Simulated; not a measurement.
GaBH: results and run times by method

GaBH has 3 atoms, and is taken here as neutral and with spin multiplicity 2. A run at the CCSDT(Q)/cc-pVDZ level (46 basis functions) finished in 66 s, on 1 thread of an Intel Xeon at 2.5 GHz. Every run below took under five minutes.

Neighbour distances: Ga–B 2.18 Å, B–H 1.20 Å. Single points, computed with an electronic-structure code. Settings: cc-pVDZ (46 functions). Each one ran with 1 thread of an Intel Xeon at 2.5 GHz.

Method    Energy (hartree)  Correlation energy (hartree)  Wall time  Notes
BLYP      −1950.20763       –                             23 s       unrestricted
PBE       −1949.80576       –                             24 s       unrestricted
r²SCAN    −1950.10781       –                             2.2 min    unrestricted
HF        −1948.37995       –                             48 s       unrestricted
B3LYP     −1950.20251       –                             46 s       unrestricted
PBE0      −1949.85110       –                             14 s       unrestricted
ωB97M-V   −1950.02386       –                             40 s       unrestricted
B2PLYP    −1949.69535       –                             23 s       15 frozen orbitals; unrestricted
MP2       −1948.49249       −0.11254                      36 s       10 frozen orbitals; unrestricted; also forces
RPA@PBE   −1948.58561       −0.23154                      32 s       15 frozen orbitals; unrestricted
CCSD(T)   −1948.51551       −0.13995                      55 s       15 frozen orbitals; restricted open-shell
CCSDT(Q)  −1948.51687       −0.14131                      66 s       15 frozen orbitals; restricted open-shell

No ratio to PBE is drawn for the higher levels, because of different settings or searches for a lower state. ⟨S²⟩ of the unrestricted determinant reaches 1.10, against 0.75 for a pure spin state. CCSDT(Q) lies 1.36 millihartree below CCSD(T). A busy host probably lengthened the runs of HF and CCSD(T).

Another geometry was used too. Neighbour distances: Ga–B 2.20 Å, B–H 1.15 Å. The geometry need not be a minimum. Single points, computed with an electronic-structure code. Each one ran with 1 thread of an Intel Xeon at 2.5 GHz.

Method         Basis                   Energy (hartree)  Wall time  Notes
PBE            cc-pVDZ (46 functions)  −1949.80365       20 s       unrestricted
MRCISD+Q(7,6)  6-31G (40 functions)    −1948.16088       20 s       frozen core; restricted open-shell

No ratio is drawn from the two times, since the runs differ in settings.

The CCSDT(Q)/cc-pVDZ run was launched with:
    dft run in.yaml --threads 1 --pin off --events-out ev --progress --plain --max-ram 2393MiB

Times are wall-clock times, each measured once on a shared host, where other jobs can slow it. The times of the program are those of a development build of December 2026. Unless noted, its times include a search for a lower state from other starts. Results belong to these settings; their convergence is not shown here.
